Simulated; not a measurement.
# CH2BGa: results and run times by method

CH2BGa (SMILES [BH+][CH][Ga]) has 5 atoms, and is taken here with a charge of +1 and with spin multiplicity 2. A run at the CCSD(T)/def2-SVP level (70 basis functions) needed 11 s, on 1 thread of an Intel Xeon Platinum 8259CL (Cascade Lake). Every run below took under a minute.

Neighbour distances: Ga–C 1.93 Å, B–C 1.39 Å, C–H 1.10 Å, B–H 1.19 Å. Single points, run with an electronic-structure code. Settings: unrestricted. Each one ran with 1 thread of an Intel Xeon Platinum 8259CL (Cascade Lake).

| Method | Basis | Energy (hartree) | Correlation energy (hartree) | Wall time | Notes |
| --- | --- | --- | --- | --- | --- |
| PBE0 | def2-TZVPD (146 functions) | −1988.32847 | – | 12 s | also forces |
| MP2 | def2-TZVPP (138 functions) | −1987.08163 | −0.41420 | 14 s | 11 frozen orbitals |
| CCSD(T) | def2-SVP (70 functions) | −1986.74440 | −0.39889 | 11 s | 11 frozen orbitals |

No ratio to PBE0/def2-TZVPD is drawn for MP2/def2-TZVPP or CCSD(T)/def2-SVP, since the runs differ in settings.

Another geometry was used too. Neighbour distances: Ga–C 2.44 Å, B–C 1.38 Å, C–H 1.08 Å, B–H 1.14 Å. Single point, run with an electronic-structure code. Settings: def2-SVP (70 functions); unrestricted; no search from other starts. r²SCAN-D4 took 3.6 s on 1 thread of an Intel Xeon Platinum 8259CL (Cascade Lake). Result: energy −1988.28677 hartree.

The CCSD(T)/def2-SVP run was launched with `dft run input.yaml --threads 1 --pin off --max-ram 2610MiB --events-out events.jsonl --progress --plain --runs-dir runs`.

Each time is the wall time of a single run on a shared host, where other jobs can slow it. The times of the program are those of a development build of December 2026. Unless noted, its times include a search for a lower state from other starts. Results belong to these settings; their convergence is not shown here.
